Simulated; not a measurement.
# NaYS2: results and run times by method

The system is a crystal of composition NaYS2. A run at the r²SCAN level (8 atoms, 6×6×2 k mesh) took 11 s, on 2 threads of an Arm Neoverse V2. Every run below took under a minute.

Cell: 8 atoms, space group P4/nmm, edges of 3.963, 3.963 and 11.628 Å, angles of 90°, 22.83 Å³ per atom. Single points with forces, stress and bands on a path, run with an electronic-structure code. Settings: a 6×6×2 k mesh; no spin polarisation. Hardware for each run: 2 threads of an Arm Neoverse V2.
- PBE (plane waves to 420 eV with PAW): 5.4 s; gap 0.11 eV, pressure 0.6 GPa, largest force 0.066 eV/Å
- r²SCAN (plane waves to 500 eV with PAW): 11 s; gap 0.35 eV, pressure 0.0 GPa, largest force 0.003 eV/Å

No ratio is drawn from the two times, since the runs differ in settings.

The r²SCAN run was launched with `dft run input.yaml --threads 2 --pin off --max-ram 3686MiB --backend cpu --events-out ev --progress --plain --runs-dir out`.

Each time is the wall time of a single run on a host shared with other jobs, which makes it rough. The program was a development build of December 2026, and later builds may differ in speed. Gaps are read on the k mesh, which can miss the band edges. Results belong to these settings; their convergence is not shown here.
